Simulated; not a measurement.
# What r²SCAN and PBE0 cost for C5H9

C5H9 (SMILES CC=C[CH+]C) has 14 atoms, and is taken here with a charge of +1 and with spin multiplicity 3, which need not be its ground state. A run at the PBE0/def2-SVPD level (172 basis functions) needed 4.8 s, on 2 threads of an Arm Neoverse V2. Every run below took under ten seconds.

Neighbour distances: C–C 1.39 to 1.47 Å, C–H 1.09 to 1.10 Å. Single point, run with an electronic-structure code. Settings: def2-SVPD (172 functions); unrestricted. PBE0 took 4.8 s on 2 threads of an Arm Neoverse V2. Result: energy −195.16380 hartree.

Another geometry was used too. Neighbour distances: C–C 1.38 to 1.44 Å, C–H 1.08 to 1.10 Å. Single point, computed with an electronic-structure code. Settings: def2-SVP (115 functions); unrestricted; no search from other starts. r²SCAN-D4 took 2.9 s on 2 threads of an Arm Neoverse V2. Result: energy −195.27502 hartree.

The PBE0/def2-SVPD run was launched with `dft run input.yaml --threads 2 --pin off --max-ram 4350MiB --events-out events.jsonl --progress --plain --runs-dir runs`.

Times are wall-clock times, each measured once on a host shared with other jobs, which makes it rough. The program was a development build of December 2026, and later builds may differ in speed. Unless noted, its times include a search for a lower state from other starts. The results hold for the settings shown, and need not be converged.
